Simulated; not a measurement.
Pd3H4: results and run times by method

Pd3H4 has 7 atoms, and is taken here as neutral and with spin multiplicity 3, which need not be its ground state. A run at the PBE0-D4/def2-TZVPD level (156 basis functions) finished in 7.0 s, on 4 threads of an Arm Neoverse V2. Every run below took under ten seconds.

Neighbour distances: Pd–Pd 2.71 to 2.76 Å, Pd–H 1.60 to 1.84 Å. Single points, computed with an electronic-structure code. Settings: def2-TZVPD (156 functions); unrestricted; no search from other starts; core potential. Hardware for each run: 4 threads of an Arm Neoverse V2.

Method     Energy (hartree)  Wall time  Notes
PBE-D4     −386.18591        3.5 s      started from an earlier run
r²SCAN-D4  −386.24767        8.5 s      started from an earlier run
PBE0-D4    −386.05761        7.0 s

No ratio to PBE-D4 is drawn for r²SCAN-D4 or PBE0-D4, because of different settings or a start from an earlier run.

The PBE0-D4 run was launched with:
    dft run in.yaml --threads 4 --pin off --events-out ev --progress --plain --max-ram 3916MiB

Times are wall-clock times, each measured once on a host shared with other jobs, which makes it rough. The times of the program are those of a development build of December 2026. Results belong to these settings; their convergence is not shown here.
